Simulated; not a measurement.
# What PBE and r²SCAN cost for LaP5

The system is a crystal of composition LaP5. A run at the r²SCAN level (6 atoms, 10×10×10 k mesh) took 2.0 min, on 1 thread of an Intel Xeon at 2.5 GHz (Skylake/Cascade Lake).

Cell: 6 atoms, space group Immm, edges of 6.007 Å, angles of 143.2°, 122.6° and 70.2°, 17.93 Å³ per atom. Single points with forces and stress, run with an electronic-structure code. Settings: a 10×10×10 k mesh; no spin polarisation. Each run used 1 thread of an Intel Xeon at 2.5 GHz (Skylake/Cascade Lake).

| Method | Basis | Gap (eV) | Pressure (GPa) | Largest force (eV/Å) | Wall time | Notes |
| --- | --- | --- | --- | --- | --- | --- |
| PBE | PAW, 420 eV | none | 0.0 | 0.004 | 4.2 min | also bands on a path, DOS, Bader charges, populations and fields on a grid |
| r²SCAN | PAW, 500 eV | none | 0.0 | 0.229 | 2.0 min |  |

No cost ratio is given, since the runs differ in settings.

The r²SCAN run was launched with `dft run input.yaml --threads 1 --pin off --max-ram 2560MiB --backend cpu --events-out ev --progress --plain --runs-dir out`.

Each time is the wall time of a single run on a shared host, where other jobs can slow it. The program was a development build of December 2026, and later builds may differ in speed. The results hold for the settings shown, and need not be converged.
